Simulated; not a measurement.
# What r²SCAN and CCSD(T) cost for C5H5N3

C5H5N3 (SMILES N#Cn1ccc(N)c1) has 13 atoms, and is taken here as neutral and with spin multiplicity 1. A run at the CCSD(T)/def2-SVP level (137 basis functions) finished in 64 s, on 2 threads of an Arm Neoverse V1.

Neighbour distances: C–N 1.17 to 1.41 Å, C–C 1.37 to 1.44 Å, N–H 1.01 Å, C–H 1.09 Å. Single points, computed with an electronic-structure code. Each one ran with 2 threads of an Arm Neoverse V1.

| Method | Basis | Energy (hartree) | Correlation energy (hartree) | Wall time | Notes |
| --- | --- | --- | --- | --- | --- |
| MP2 | def2-TZVPP (318 functions) | −357.05823 | −1.37619 | 19 s | 8 frozen orbitals |
| CCSD(T) | def2-SVP (137 functions) | −356.49187 | −1.21098 | 64 s | 8 frozen orbitals |

No ratio is drawn from the two times, since the runs differ in settings.

Another geometry was used too. Neighbour distances: C–N 1.15 to 1.39 Å, C–C 1.36 to 1.43 Å, N–H 1.01 Å, C–H 1.07 Å. Single point, run with an electronic-structure code. Settings: def2-SVP (137 functions); no search from other starts. r²SCAN-D4 took 9.3 s on 2 threads of an Arm Neoverse V1. Result: energy −357.28134 hartree, HOMO–LUMO gap 4.08 eV.

The CCSD(T)/def2-SVP run was launched with `dft run input.yaml --threads 2 --pin off --max-ram 5220MiB --events-out events.jsonl --progress --plain --runs-dir runs`.

Each time is the wall time of a single run on a host shared with other jobs, which makes it rough. The program was a development build of December 2026, and later builds may differ in speed. Unless noted, its times include a search for a lower state from other starts. Results belong to these settings; their convergence is not shown here.
